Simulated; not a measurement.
Timings for TlSi31: PBE, HSE06 and more

The system is a supercell of composition TlSi31. A run at the HSE06 level (32 atoms, 1×1×1 shifted k mesh) needed 24 s, on one NVIDIA H100 GPU and 2 threads of an AMD EPYC 7R13 (Zen 3), building on an earlier run.

Cell: 32 atoms, edges of 9.474 Å, angles of 109.5°, 20.46 Å³ per atom. Single points with forces, computed with an electronic-structure code. Settings: a 1×1×1 shifted k mesh; spin-polarised; total moment held. Each run used one NVIDIA H100 GPU and 2 threads of an AMD EPYC 7R13 (Zen 3).

Method  Basis                         Gap (eV)  Largest force (eV/Å)  Net moment (μB)  Wall time  Notes
PBE     PAW (an earlier set), 550 eV  0.21      0.020                 1.00             3.0 s
r²SCAN  PAW (an earlier set), 500 eV  0.35      0.080                 1.00             2.9 s
HSE06   PAW (an earlier set), 420 eV  –         0.124                 –                24 s       started from an earlier run; also populations, field gradients and analysis of states

No ratio to PBE is drawn for r²SCAN or HSE06, since the runs differ in settings. At one k point in this cell, the results of HSE06 may be off.

Another structure of this composition, at the start: 32 atoms, edges of 9.429 Å, angles of 109.5°, 20.16 Å³ per atom. Relaxation of the atoms, computed with an electronic-structure code. Further output: populations and fields on a grid. Settings: plane waves to 500 eV with PAW; a 2×2×2 shifted k mesh; spin-polarised. r²SCAN took 12 min on 8 threads of an AMD EPYC (Zen 3). Result: no gap.

The r²SCAN (relaxation) run was launched with:
    dft run input.yaml --threads 8 --pin off --max-ram 20480MiB --backend cpu --events-out ev --progress --plain --runs-dir out

Times are wall-clock times, each measured once on a shared host, where other jobs can slow it. Other jobs may have used the GPU too. The program was a development build of December 2026, and later builds may differ in speed. With spin, its times can include a search for a lower state. Gaps lie between the cell's highest filled and lowest empty level on the k mesh. The 1×1×1 mesh is coarse, and a denser one would cost more. Some runs may not have reached the lowest state. Results belong to these settings; their convergence is not shown here.
